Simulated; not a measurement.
How long does CCSD(T) take for CHBINO?

CHBINO has 6 atoms, and is taken here as neutral and with spin multiplicity 1. A run at the CCSD(T)/def2-TZVPP level (188 basis functions) took 3.8 min, on 2 threads of an Intel Xeon at 2.5 GHz.

Neighbour distances include: B–I 2.08 Å, C–O 1.40 Å, B–O 1.42 Å, C–N 1.27 Å. Single points, computed with an electronic-structure code. Settings: core potential. Each run used 2 threads of an Intel Xeon at 2.5 GHz.

Method     Basis                       Energy (hartree)  Correlation energy (hartree)  HOMO–LUMO gap (eV)  Dipole (D)  Wall time  Notes
BLYP-D4    def2-TZVPP (188 functions)  −491.25158        –                             3.71                –           6.5 s
revPBE-D4  def2-TZVPP (188 functions)  −491.34358        –                             3.75                –           5.5 s
B97M-V     def2-TZVPP (188 functions)  −491.30682        –                             4.40                –           24 s
r²SCAN-D4  def2-TZVPP (188 functions)  −491.35367        –                             4.25                1.07        16 s       also forces
BHLYP-D4   def2-TZVPP (188 functions)  −491.19136        –                             8.02                –           13 s
HSE06-D4   def2-TZVPP (188 functions)  −491.12505        –                             5.12                –           13 s
PBE0-D4    def2-TZVPP (188 functions)  −491.13616        –                             5.90                –           12 s
PBE-QIDH   def2-TZVPP (188 functions)  −490.94744        –                             –                   –           18 s       8 frozen orbitals
MP2        def2-QZVPP (340 functions)  −490.59653        −1.37830                      –                   –           47 s       8 frozen orbitals
RPA@PBE    def2-TZVPP (188 functions)  −490.78705        −1.63620                      –                   –           17 s       8 frozen orbitals
CCSD(T)    def2-TZVPP (188 functions)  −490.38743        −1.17876                      –                   –           3.8 min    8 frozen orbitals

On like hardware and at like settings, PBE-QIDH/def2-TZVPP took about 2.7 times as long as BLYP-D4/def2-TZVPP, RPA@PBE/def2-TZVPP about 2.5 times and CCSD(T)/def2-TZVPP about 35 times. No ratio to BLYP-D4/def2-TZVPP is drawn for r²SCAN-D4/def2-TZVPP or MP2/def2-QZVPP, since the runs differ in settings.

The CCSD(T)/def2-TZVPP run was launched with:
    dft run in.yaml --threads 2 --pin off --events-out ev --progress --plain --max-ram 4352MiB

Each time is the wall time of a single run on a host shared with other jobs, which makes it rough. The program was a development build of December 2026, and later builds may differ in speed. Unless noted, its times include a search for a lower state from other starts. The results hold for the settings shown, and need not be converged.
